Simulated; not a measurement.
# How long does CCSD(T) take for CH4ClGeI?

CH4ClGeI (SMILES [CH3][GeH]([Cl])[I]) has 8 atoms, and is taken here as neutral and with spin multiplicity 1. A run at the CCSD(T)/def2-TZVPP level (227 basis functions) took 1.8 min, on 4 threads of an Intel Xeon at 2.6 GHz.

Neighbour distances include: Ge–I 2.51 Å, Ge–Cl 2.15 Å, Ge–C 1.94 Å, Ge–H 1.53 Å. Single points, run with an electronic-structure code. Settings: core potential. Hardware for each run: 4 threads of an Intel Xeon at 2.6 GHz.

| Method | Basis | Energy (hartree) | Correlation energy (hartree) | HOMO–LUMO gap (eV) | Dipole (D) | Wall time | Notes |
| --- | --- | --- | --- | --- | --- | --- | --- |
| LDA | def2-TZVPP (227 functions) | −2870.09767 | – | 4.43 | – | 1.1 s |  |
| revPBE-D4 | def2-TZVPP (227 functions) | −2875.35126 | – | 4.59 | – | 1.6 s |  |
| B97M-V | def2-TZVPP (227 functions) | −2875.03023 | – | 5.17 | – | 7.0 s |  |
| r²SCAN-D4 | def2-TZVPP (227 functions) | −2875.60591 | – | 5.07 | 2.46 | 3.7 s | also forces |
| CAM-B3LYP-D4 | def2-TZVPP (227 functions) | −2875.66929 | – | 8.79 | – | 3.3 s |  |
| HSE06-D4 | def2-TZVPP (227 functions) | −2875.09770 | – | 5.80 | – | 2.9 s |  |
| PBE0-D4 | def2-TZVPP (227 functions) | −2875.10928 | – | 6.56 | – | 2.8 s |  |
| PBE-QIDH | def2-TZVPP (227 functions) | −2874.53722 | – | – | – | 4.8 s | 19 frozen orbitals |
| MP2 | def2-QZVPP (418 functions) | −2873.49453 | −1.58194 | – | – | 16 s | 19 frozen orbitals |
| RPA@PBE | def2-TZVPP (227 functions) | −2873.41312 | −1.61776 | – | – | 4.1 s | 19 frozen orbitals |
| CCSD(T) | def2-TZVPP (227 functions) | −2873.00790 | −1.15299 | – | – | 1.8 min | 19 frozen orbitals |

On like hardware and at like settings, PBE-QIDH/def2-TZVPP took about 4.3 times as long as LDA/def2-TZVPP, RPA@PBE/def2-TZVPP about 3.7 times and CCSD(T)/def2-TZVPP about 99 times. No ratio to LDA/def2-TZVPP is drawn for r²SCAN-D4/def2-TZVPP or MP2/def2-QZVPP, since the runs differ in settings.

The CCSD(T)/def2-TZVPP run was launched with `dft run in.yaml --threads 4 --pin off --events-out ev --progress --plain --max-ram 10444MiB`.

Each time is the wall time of a single run on a host shared with other jobs, which makes it rough. The program was a development build of December 2026, and later builds may differ in speed. Unless noted, its times include a search for a lower state from other starts. Results belong to these settings; their convergence is not shown here.
